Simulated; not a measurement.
# Timings for GaO2: PBE, CCSDT(Q) and more

GaO2 has 3 atoms, and is taken here as neutral and with spin multiplicity 4, which need not be its ground state. A run at the CCSDT(Q)/cc-pVDZ level (55 basis functions) took 95 s, on 1 thread of an Arm Neoverse V2.

Neighbour distances: Ga–O 1.86 Å, O–O 1.29 Å. Single points, computed with an electronic-structure code. Settings: unrestricted.

| Method | Basis | Energy (hartree) | Correlation energy (hartree) | Wall time | Hardware | Notes |
| --- | --- | --- | --- | --- | --- | --- |
| PBE | cc-pVDZ (55 functions) | −2074.61655 | – | 17 s | 1 thread, Arm Neoverse V2 |  |
| B97M-V | cc-pVDZ (55 functions) | −2074.62152 | – | 78 s | 1 thread, Arm Neoverse V2 |  |
| r²SCAN | cc-pVDZ (55 functions) | −2074.96422 | – | 48 s | 1 thread, Arm Neoverse V2 |  |
| HF | cc-pVDZ (55 functions) | −2072.72479 | – | 7.5 s | 1 thread, Arm Neoverse V2 |  |
| B3LYP | cc-pVDZ (55 functions) | −2075.09396 | – | 13 s | 1 thread, Arm Neoverse V2 |  |
| PBE0 | cc-pVDZ (55 functions) | −2074.63241 | – | 12 s | 1 thread, Arm Neoverse V2 |  |
| ωB97M-V | cc-pVDZ (55 functions) | −2074.89849 | – | 14 s | 1 thread, Arm Neoverse V2 |  |
| B2PLYP | cc-pVDZ (55 functions) | −2074.50912 | – | 6.0 s | 1 thread, Arm Neoverse V2 | 16 frozen orbitals |
| MP2 | cc-pVDZ (55 functions) | −2073.09628 | −0.37149 | 11 s | 1 thread, Arm Neoverse V2 | 11 frozen orbitals |
| RPA@PBE | cc-pVDZ (55 functions) | −2073.30660 | −0.63942 | 19 s | 1 thread, Arm Neoverse V2 | 16 frozen orbitals |
| RPA@PBE | cc-pVTZ (103 functions) | −2073.58532 | −0.81081 | 16 s | 1 × NVIDIA H100 + 2 threads, AMD EPYC 7R13 (Zen 3) | 16 frozen orbitals |
| CCSD(T) | cc-pVDZ (55 functions) | −2073.14500 | −0.42108 | 39 s | 1 thread, Arm Neoverse V2 | 16 frozen orbitals |
| CCSDT(Q) | cc-pVDZ (55 functions) | −2073.14924 | −0.42531 | 95 s | 1 thread, Arm Neoverse V2 | 16 frozen orbitals |

No ratio to PBE/cc-pVDZ is drawn for the higher levels, because of different hardware or settings or searches for a lower state. CCSDT(Q)/cc-pVDZ lies 4.24 millihartree below CCSD(T)/cc-pVDZ. The T1 diagnostic reaches 0.063, so coupled cluster is less dependable here than usual.

The CCSDT(Q)/cc-pVDZ run was launched with `dft run in.yaml --threads 1 --pin off --events-out ev --progress --plain --max-ram 2393MiB`.

Each time is the wall time of a single run on a host shared with other jobs, which makes it rough. Other jobs may have used the GPU too. The program was a development build of December 2026, and later builds may differ in speed. Unless noted, its times include a search for a lower state from other starts. The results hold for the settings shown, and need not be converged.
